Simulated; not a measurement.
# CH3F2GaSe: results and run times by method

CH3F2GaSe has 8 atoms, and is taken here with a charge of +1 and with spin multiplicity 2. A run at the r²SCAN0/x2c-TZVPPall level (231 basis functions) finished in 39 s, on 4 threads of an Arm Neoverse V2. Every run below took under a minute.

Neighbour distances include: Ga–F 1.74 to 1.75 Å, C–Se 1.97 Å, Ga–C 1.93 Å, Se–H 1.47 Å. Single point, computed with an electronic-structure code. Settings: def2-TZVPD (255 functions); restricted open-shell. wPBEh took 26 s on 4 threads of an Arm Neoverse V2. Result: energy −4565.08629 hartree.

Another geometry was used too. Neighbour distances include: Ga–Se 2.62 Å, Ga–F 1.91 to 1.95 Å, C–Se 1.91 Å, Ga–C 1.89 Å. The geometry need not be a minimum. Single point, run with an electronic-structure code. Settings: x2c-TZVPPall (231 functions); restricted open-shell. r²SCAN0 took 39 s on 4 threads of an Arm Neoverse V2. Result: energy −4612.99618 hartree.

The r²SCAN0/x2c-TZVPPall run was launched with `dft run in.yaml --threads 4 --pin off --events-out ev --progress --plain --max-ram 10444MiB`.

Each time is the wall time of a single run on a shared host, where other jobs can slow it. The times of the program are those of a development build of December 2026. Unless noted, its times include a search for a lower state from other starts. The results hold for the settings shown, and need not be converged.
